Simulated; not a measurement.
# How long does r²SCAN take for CH6FGeNO?

CH6FGeNO (SMILES [CH3][Ge-]([NH3+])(=[O])[F]) has 11 atoms, and is taken here as neutral and with spin multiplicity 1. A run at the r²SCAN-D4/def2-SVP level (118 basis functions) took 6.6 s, on 2 threads of an AMD EPYC (Zen 3).

Neighbour distances include: Ge–F 1.80 Å, Ge–O 1.58 Å, Ge–N 2.29 Å, Ge–C 1.98 Å. Single points, run with an electronic-structure code. Hardware for each run: 2 threads of an AMD EPYC (Zen 3).
- r²SCAN-D4 (def2-SVP, 118 functions; no search from other starts): 6.6 s; energy −2347.97229 hartree
- HF (STO-3G, 44 functions): 1.6 s; energy −2318.20885 hartree

No ratio is drawn from the two times, since the runs differ in settings.

The r²SCAN-D4/def2-SVP run was launched with `dft run input.yaml --threads 2 --pin off --max-ram 4350MiB --events-out events.jsonl --progress --plain --runs-dir runs`.

Each time is the wall time of a single run on a host shared with other jobs, which makes it rough. The times of the program are those of a development build of December 2026. Unless noted, its times include a search for a lower state from other starts. Results belong to these settings; their convergence is not shown here.
